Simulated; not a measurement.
# Ba8Hf8ZnO24: results and run times by method

The system is a supercell of composition Ba8Hf8ZnO24 with a charge of +1 per cell. A run at the HSE06 level (41 atoms, 1×1×1 shifted k mesh) needed 21 s, on one NVIDIA GB200 GPU and 8 threads of an Arm Neoverse V2. Every run below took under five minutes.

Cell: 41 atoms, edges of 8.315 Å, angles of 90°, 14.02 Å³ per atom. Single points with forces, populations and analysis of states, computed with an electronic-structure code. Settings: a 1×1×1 shifted k mesh; spin-polarised; symmetry off.
- PBE (plane waves to 420 eV with PAW): 20 s on one NVIDIA H100 GPU and 2 threads of an AMD EPYC 7R13 (Zen 3); gap 0.37 eV, largest force 0.123 eV/Å, net moment 1.00 μB
- r²SCAN (plane waves to 500 eV with PAW): 36 s on one NVIDIA H100 GPU and 2 threads of an AMD EPYC 7R13 (Zen 3); gap 0.62 eV, largest force 0.211 eV/Å, net moment 1.00 μB
- HSE06 (plane waves to 420 eV with PAW): 21 s on one NVIDIA GB200 GPU and 8 threads of an Arm Neoverse V2; gap 1.18 eV, largest force 0.094 eV/Å, net moment 1.00 μB
- PBE0 (plane waves to 420 eV with PAW): 1.7 min on one NVIDIA H100 GPU and 2 threads of an AMD EPYC 7R13 (Zen 3); gap 1.92 eV, largest force 0.089 eV/Å, net moment 1.00 μB

No ratio to PBE is drawn for r²SCAN, HSE06 or PBE0, because of different hardware or settings or searches for a lower state. The gap is 0.81 eV wider with HSE06 than with PBE. At one k point in this cell, the results of HSE06 and PBE0 may be off.

The HSE06 run was launched with `dft run in.yaml --threads 8 --pin off --max-ram 118750MiB --runs-dir r --events-out ev --progress --plain --backend cuda --devices 0, --max-vram 170GiB`.

Each time is the wall time of a single run on a host shared with other jobs, which makes it rough. Other jobs may have used the GPU too. The times of the program are those of a development build of December 2026. With spin, its times can include a search for a lower state. Gaps lie between the cell's highest filled and lowest empty level on the k mesh. The 1×1×1 mesh is coarse, and a denser one would cost more. The results hold for the settings shown, and need not be converged.
